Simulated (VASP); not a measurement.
How long does r²SCAN take for V3TeO2?

The system is a crystal of composition V3TeO2. A run at the r²SCAN level (6 atoms, 6×6×10 k mesh) finished in 14 min in VASP, with 1 MPI rank on an Intel Xeon.

Cell: 6 atoms, space group P6/mmm, edges of 5.537, 5.537 and 2.868 Å, angles of 90°, 90° and 120°, 12.69 Å³ per atom. Single points with forces, stress and populations, run with VASP 6.6.1. Settings: a 6×6×10 k mesh; spin-polarised. Each run used 1 MPI rank on an Intel Xeon.

Method  Basis                      Gap (eV)  Pressure (GPa)  Net moment (μB)  Wall time  Notes
PBE     PAW (O, Te, V_sv), 600 eV  none      0.3             3.80             3.3 min    also fields on a grid
r²SCAN  PAW (O, Te, V_sv), 660 eV  none      4.0             5.81             14 min

No ratio is drawn from the two times, since the runs differ in settings. The time of r²SCAN includes a first step with PBE, which took 4.2 min.

Each step of the r²SCAN run was launched with:
    mpirun -np 1 vasp_std > vasp.out

Times are wall-clock times, each measured once on a shared host, where other jobs can slow it. The results hold for the settings shown, and need not be converged.
